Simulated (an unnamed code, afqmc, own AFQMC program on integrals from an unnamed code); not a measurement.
The cost of calculations on GeHO

GeHO has 3 atoms, and is taken here as neutral and with spin multiplicity 2. A run at the CCSDT(Q)/cc-pVTZ level (87 basis functions) took 27 s in the unnamed code, on one NVIDIA H100 GPU and 2 threads of an AMD EPYC 7R13 (Zen 3).

Neighbour distances: Ge–O 1.65 Å, Ge–H 1.60 Å. The geometry need not be a minimum. Single points, run with the unnamed code.

Method         Basis                      Energy (hartree)  Correlation energy (hartree)  Wall time  Hardware                                             Notes
PBE            cc-pVDZ (46 functions)     −2152.34690       –                             0.73 s     1 thread, AMD EPYC 7R13 (Zen 3)                      unrestricted
r²SCAN         cc-pVDZ (46 functions)     −2152.68661       –                             1.9 s      1 thread, AMD EPYC 7R13 (Zen 3)                      unrestricted
HF             cc-pVDZ (46 functions)     −2150.71317       –                             1.9 s      1 thread, AMD EPYC 7R13 (Zen 3)                      unrestricted
B3LYP          cc-pVDZ (46 functions)     −2152.77972       –                             1.2 s      1 thread, AMD EPYC 7R13 (Zen 3)                      unrestricted
PBE0           cc-pVDZ (46 functions)     −2152.38637       –                             1.2 s      1 thread, AMD EPYC 7R13 (Zen 3)                      unrestricted
ωB97M-V        cc-pVDZ (46 functions)     −2152.59070       –                             4.7 s      1 thread, AMD EPYC 7R13 (Zen 3)                      unrestricted
B2PLYP         cc-pVDZ (46 functions)     −2152.25337       –                             3.0 s      1 thread, AMD EPYC 7R13 (Zen 3)                      15 frozen orbitals; unrestricted
MP2            cc-pVDZ (46 functions)     −2150.94134       −0.23680                      9.0 s      1 thread, Intel Xeon Platinum 8259CL (Cascade Lake)  15 frozen orbitals; restricted open-shell; also forces
RPA@PBE        cc-pVDZ (46 functions)     −2151.11136       −0.44663                      1.8 s      1 thread, AMD EPYC 7R13 (Zen 3)                      15 frozen orbitals; unrestricted
MRCISD+Q(3,3)  cc-pVDZ (46 functions)     −2150.98870       –                             11 s       1 thread, Intel Xeon Platinum 8259CL (Cascade Lake)  frozen core; restricted open-shell
CCSD(T)        cc-pVDZ (46 functions)     −2151.00043       −0.28727                      10 s       1 thread, AMD EPYC 7R13 (Zen 3)                      15 frozen orbitals; unrestricted
CCSD(T)        def2-TZVPP (93 functions)  −2151.13547       −0.35464                      10 s       1 × NVIDIA H100 + 1 thread, AMD EPYC 7R13 (Zen 3)    15 frozen orbitals; unrestricted
CCSDT(Q)       cc-pVTZ (87 functions)     −2151.17600       −0.37913                      27 s       1 × NVIDIA H100 + 2 threads, AMD EPYC 7R13 (Zen 3)   15 frozen orbitals; restricted open-shell

No ratio to PBE/cc-pVDZ is drawn for the higher levels, because of different hardware or settings or searches for a lower state. The T1 diagnostic reaches 0.098, so coupled cluster is less dependable here than usual.

The geometry is the same as above. Single points, run with afqmc (an in-house AFQMC program). Settings: unrestricted; 11 correlated electrons; integrals made beforehand.

Method    Basis                   Energy (hartree)  Hardware                                            Notes
AFQMC/HF  cc-pVDZ (46 functions)  −2150.99888       1 thread, Arm Neoverse V2                           phaseless, with the HF trial state; statistical error 3.08 millihartree
AFQMC/HF  cc-pVTZ (87 functions)  −2151.17009       1 × NVIDIA H100 + 2 threads, AMD EPYC 7R13 (Zen 3)  phaseless, with the HF trial state; statistical error 1.69 millihartree

The CCSDT(Q)/cc-pVTZ run was launched with:
    dft run in.yaml --threads 2 --pin off --events-out ev --progress --plain --max-ram 24576MiB --backend cuda --devices 0, --max-vram 18GiB

Times are wall-clock times, each measured once on a host shared with other jobs, which makes it rough. Other jobs may have used the GPU too. The times of the unnamed code are those of a development build of December 2026. Unless noted, its times include a search for a lower state from other starts. Results belong to these settings; their convergence is not shown here.
